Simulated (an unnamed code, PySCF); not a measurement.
# The cost of calculations on Si4H9

Si4H9 (SMILES [SiH2][SiH2][SiH2][SiH3]) has 13 atoms, and is taken here as neutral and with spin multiplicity 2.

Neighbour distances: Si–Si 2.28 to 2.34 Å, Si–H 1.46 to 1.48 Å. Single points, computed with the unnamed code. Settings: unrestricted. Each one ran with 2 threads of an Intel Xeon Platinum 8259CL (Cascade Lake).

| Method | Basis | Energy (hartree) | Wall time | Notes |
| --- | --- | --- | --- | --- |
| r²SCAN-D4 | def2-SVP (117 functions) | −1162.84509 | 4.2 s | no search from other starts |
| HF | STO-3G (45 functions) | −1147.63677 | 0.50 s |  |

No ratio is drawn from the two times, since the runs differ in settings.

Another geometry was used too. Neighbour distances: Si–Si 2.33 to 2.35 Å, Si–H 1.50 Å. Single point, run with PySCF 2.14.0 (with in-house routines). Settings: def2-TZVP (202 functions); unrestricted; density fitting; M06-2X. Result: energy −1163.24926 hartree, dipole 0.09 D.

The r²SCAN-D4/def2-SVP run was launched with `dft run input.yaml --threads 2 --pin off --max-ram 4350MiB --events-out events.jsonl --progress --plain --runs-dir runs`.

Each time is the wall time of a single run on a host shared with other jobs, which makes it rough. The unnamed code was a development build of December 2026, and later builds may differ in speed. Unless noted, its times include a search for a lower state from other starts. Results belong to these settings; their convergence is not shown here.
